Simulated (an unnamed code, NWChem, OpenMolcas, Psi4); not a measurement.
# How long does CCSD(T) take for Si2NH5F?

Si2NH5F (SMILES F[SiH2]N[SiH2]) has 9 atoms, and is taken here as neutral and with spin multiplicity 2. A run at the CCSD(T)/def2-TZVPP level (216 basis functions) took 4.2 min in the unnamed code, on 4 threads of an Arm Neoverse V1.

Neighbour distances: Si–F 1.60 Å, Si–N 1.71 to 1.74 Å, Si–H 1.48 to 1.49 Å, N–H 1.01 Å. Single points, computed with the unnamed code. Settings: unrestricted. Hardware for each run: 4 threads of an Arm Neoverse V1.

| Method | Basis | Energy (hartree) | Correlation energy (hartree) | Dipole (D) | Wall time | Notes |
| --- | --- | --- | --- | --- | --- | --- |
| LDA | def2-TZVPP (216 functions) | −733.30111 | – | – | 1.6 s |  |
| BLYP-D4 | def2-TZVPP (216 functions) | −736.72097 | – | – | 2.8 s |  |
| B97M-V | def2-TZVPP (216 functions) | −736.54537 | – | – | 12 s |  |
| r²SCAN-D4 | def2-TZVPP (216 functions) | −736.61992 | – | 1.59 | 7.5 s | also forces |
| BHLYP-D4 | def2-TZVPP (216 functions) | −736.68846 | – | – | 4.0 s |  |
| HSE06-D4 | def2-TZVPP (216 functions) | −736.31881 | – | – | 4.5 s |  |
| PBE0-D4 | def2-TZVPP (216 functions) | −736.33952 | – | – | 4.1 s |  |
| B2PLYP | def2-TZVPP (216 functions) | −736.40512 | – | – | 6.0 s | 12 frozen orbitals |
| MP2 | def2-QZVPP (404 functions) | −735.61390 | −0.74309 | – | 25 s | 12 frozen orbitals |
| RPA@PBE | def2-TZVPP (216 functions) | −735.94127 | −1.15648 | – | 6.0 s | 12 frozen orbitals |
| CCSD(T) | def2-TZVPP (216 functions) | −735.59213 | −0.74790 | – | 4.2 min | 12 frozen orbitals |

No ratio to LDA/def2-TZVPP is drawn for the higher levels, because of different settings or searches for a lower state.

Neighbour distances: Si–F 1.60 Å, Si–N 1.71 to 1.74 Å, Si–H 1.48 to 1.49 Å, N–H 1.01 Å. Single points, computed with Psi4 1.11. Settings: 6-31G* (74 functions); unrestricted.

| Method | Energy (hartree) | Correlation energy (hartree) | Dipole (D) | Hardware | Notes |
| --- | --- | --- | --- | --- | --- |
| PBE | −736.11558 | – | 1.59 | 1 thread, Intel Xeon 6975P-C (Granite Rapids) |  |
| r²SCAN | −736.46728 | – | 1.60 | 1 thread, Intel Xeon 6975P-C (Granite Rapids) | also forces |
| HF | −734.69725 | – | 1.69 | 1 thread, Intel Xeon Platinum 8259CL (Cascade Lake) |  |
| PBE0 | −736.18645 | – | 1.64 | 1 thread, Intel Xeon 6975P-C (Granite Rapids) |  |
| B2PLYP | −736.19131 | – | – | 1 thread, Intel Xeon Platinum 8223CL (Skylake/Cascade Lake) | 12 frozen orbitals; density fitting for correlation |
| MP2 | −735.17450 | −0.47725 | – | 1 thread, Intel Xeon Platinum 8259CL (Cascade Lake) | 12 frozen orbitals |
| MP3 | −735.19737 | −0.50012 | – | 1 thread, Intel Xeon Platinum 8223CL (Skylake/Cascade Lake) | 12 frozen orbitals |
| CCSD(T) | −735.22221 | −0.52496 | – | 1 thread, Intel Xeon Platinum 8259CL (Cascade Lake) | 12 frozen orbitals |

MP2 gives 91 % of the correlation energy of CCSD(T).

The geometry is the same as just above. Single points, run with OpenMolcas 26.06. Settings: 6-31G* (74 functions). Each run used 1 thread of an AMD EPYC 7R43 (Zen 3).

| Method | Energy (hartree) | Dipole (D) | Notes |
| --- | --- | --- | --- |
| PBE | −736.11558 | 1.59 | unrestricted; also forces |
| r²SCAN | −736.46730 | 1.60 | unrestricted |
| HF | −734.69725 | 1.69 | unrestricted; also forces |
| PBE0 | −736.18645 | 1.64 | unrestricted; also forces |
| CCSD(T) | −735.22219 | – | 12 frozen orbitals; restricted open-shell |

At the same numerical settings on the same kind of machine, PBE0 took about as long as PBE. No ratio to PBE is drawn for r²SCAN or CCSD(T), since the runs differ in settings.

The geometry is the same as just above. Single points with forces, run with NWChem 7.3.0. Settings: 6-31G* (74 functions); unrestricted. Each one ran with 1 thread of an Intel Xeon 6975P-C (Granite Rapids).

| Method | Energy (hartree) | Correlation energy (hartree) | Dipole (D) | Notes |
| --- | --- | --- | --- | --- |
| PBE | −736.11558 | – | 1.59 |  |
| HF | −734.69725 | – | 1.69 |  |
| PBE0 | −736.18645 | – | 1.64 |  |
| MP2 | −735.17450 | −0.47725 | – | 12 frozen orbitals |

With matching settings and hardware, PBE0 took about as long as PBE. No ratio to PBE is drawn for MP2, since the runs differ in settings.

The CCSD(T)/def2-TZVPP run was launched with `dft run in.yaml --threads 4 --pin off --events-out ev --progress --plain --max-ram 10444MiB`.

Times are wall-clock times, each measured once on a host shared with other jobs, which makes it rough. The times of the unnamed code are those of a development build of December 2026. Unless noted, its times include a search for a lower state from other starts. The results hold for the settings shown, and need not be converged.
